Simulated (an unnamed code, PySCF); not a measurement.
# C5N4: results and run times by method

C5N4 (SMILES N#CC(C#N)(C#N)C#N) has 9 atoms, and is taken here as neutral and with spin multiplicity 1. A run at the CCSD(T)/def2-TZVPP level (279 basis functions) finished in 18 s in the unnamed code, on one NVIDIA H100 GPU and 2 threads of an AMD EPYC 7R13 (Zen 3).

Neighbour distances: C–N 1.15 Å, C–C 1.48 Å. Single points, run with the unnamed code. Each run used one NVIDIA H100 GPU and 2 threads of an AMD EPYC 7R13 (Zen 3).

| Method | Basis | Energy (hartree) | Correlation energy (hartree) | HOMO–LUMO gap (eV) | Wall time | Notes |
| --- | --- | --- | --- | --- | --- | --- |
| LDA | def2-TZVPP (279 functions) | −406.06069 | – | 6.88 | 20 s |  |
| revPBE-D4 | def2-TZVPP (279 functions) | −409.48197 | – | 6.98 | 17 s |  |
| B97M-V | def2-TZVPP (279 functions) | −409.52443 | – | 7.55 | 23 s |  |
| r²SCAN-D4 | def2-TZVPP (279 functions) | −409.31955 | – | 7.42 | 26 s | also forces |
| HSE06-D4 | def2-TZVPP (279 functions) | −409.05037 | – | 8.62 | 13 s |  |
| PBE0-D4 | def2-TZVPP (279 functions) | −409.07123 | – | 9.42 | 14 s |  |
| r²SCANh-D4 | def2-TZVPP (279 functions) | −409.29031 | – | 8.33 | 19 s |  |
| PBE-QIDH | def2-TZVPP (279 functions) | −408.99880 | – | – | 19 s | 9 frozen orbitals |
| MP2 | def2-QZVPP (513 functions) | −408.77659 | −1.58138 | – | 25 s | 9 frozen orbitals |
| RPA@PBE | def2-TZVPP (279 functions) | −409.32674 | −2.23112 | – | 7.5 s | 9 frozen orbitals |
| CCSD(T) | def2-TZVPP (279 functions) | −408.73945 | −1.55948 | – | 18 s | 9 frozen orbitals |

No ratio to LDA/def2-TZVPP is drawn for the higher levels, because of different settings or a GPU on a shared host. A busy host probably lengthened several of these runs.

Another geometry was used too. Neighbour distances: C–N 1.14 Å, C–C 1.46 Å. NMR calculations, run with PySCF 2.14.0 (with in-house routines). Settings: density fitting.

| Method | Basis | Mean C shielding (ppm) | HOMO–LUMO gap (eV) | Hardware | Notes |
| --- | --- | --- | --- | --- | --- |
| revPBE | pcSseg-1 (153 functions) | 98.0 | 7.13 | 1 thread, AMD EPYC 7B13 (Zen 3) | also field gradients |
| PBE0 | 6-31G* (126 functions) | 118.5 | 9.62 | 1 thread, Arm Neoverse N1 |  |

The CCSD(T)/def2-TZVPP run was launched with `dft run in.yaml --threads 2 --pin off --events-out ev --progress --plain --max-ram 32768MiB --backend cuda --devices 0, --max-vram 18GiB`.

Times are wall-clock times, each measured once on a shared host, where other jobs can slow it. Other jobs may have used the GPU too. The times of the unnamed code are those of a development build of December 2026. Unless noted, its times include a search for a lower state from other starts. Results belong to these settings; their convergence is not shown here.
